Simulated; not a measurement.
# The cost of calculations on SiNH7S

SiNH7S has 10 atoms, and is taken here as neutral and with spin multiplicity 1. A run at the CCSD(T)/def2-TZVPP level (213 basis functions) needed 34 s, on 4 threads of an Arm Neoverse V1.

Neighbour distances: Si–S 2.14 Å, S–H 1.34 Å, Si–H 1.48 to 1.49 Å, N–H 1.01 Å. No bond of normal length joins SiH4S and NH3, which come within 2.82 Å. The geometry need not be a minimum. Single points, computed with an electronic-structure code. Each run used 4 threads of an Arm Neoverse V1.

| Method | Basis | Energy (hartree) | Correlation energy (hartree) | HOMO–LUMO gap (eV) | Wall time | Notes |
| --- | --- | --- | --- | --- | --- | --- |
| LDA | def2-TZVPP (213 functions) | −743.66600 | – | – | 0.80 s |  |
| PBE-D4 | def2-TZVPP (213 functions) | −746.31900 | – | – | 1.2 s |  |
| B97M-V | def2-TZVPP (213 functions) | −746.53120 | – | – | 4.9 s |  |
| r²SCAN-D4 | def2-TZVPP (213 functions) | −746.62808 | – | – | 2.4 s |  |
| HF | STO-3G (30 functions) | −736.56427 | – | – | 0.10 s |  |
| B3LYP-D4 | def2-TZVPP (213 functions) | −746.77531 | – | – | 1.6 s |  |
| PBE0-D4 | def2-TZVPP (213 functions) | −746.38945 | – | 7.49 | 1.8 s |  |
| ωB97M-V | def2-TZVPP (213 functions) | −746.63022 | – | – | 5.0 s |  |
| B2PLYP | def2-TZVPP (213 functions) | −746.41640 | – | – | 3.0 s | 11 frozen orbitals |
| MP2 | def2-QZVPP (407 functions) | −745.67895 | −0.59613 | – | 11 s | 11 frozen orbitals |
| RPA@PBE | def2-TZVPP (213 functions) | −745.99718 | −0.97956 | – | 2.6 s | 11 frozen orbitals |
| CCSD(T) | def2-TZVPP (213 functions) | −745.68728 | −0.62781 | – | 34 s | 11 frozen orbitals |

At the same numerical settings on the same kind of machine, B2PLYP/def2-TZVPP took about 2.4 times as long as PBE-D4/def2-TZVPP, RPA@PBE/def2-TZVPP about 2.1 times and CCSD(T)/def2-TZVPP about 27 times. No ratio to PBE-D4/def2-TZVPP is drawn for MP2/def2-QZVPP, since the runs differ in settings.

The CCSD(T)/def2-TZVPP run was launched with `dft run in.yaml --threads 4 --pin off --events-out ev --progress --plain --max-ram 9574MiB`.

Each time is the wall time of a single run on a shared host, where other jobs can slow it. The program was a development build of December 2026, and later builds may differ in speed. Unless noted, its times include a search for a lower state from other starts. Results belong to these settings; their convergence is not shown here.
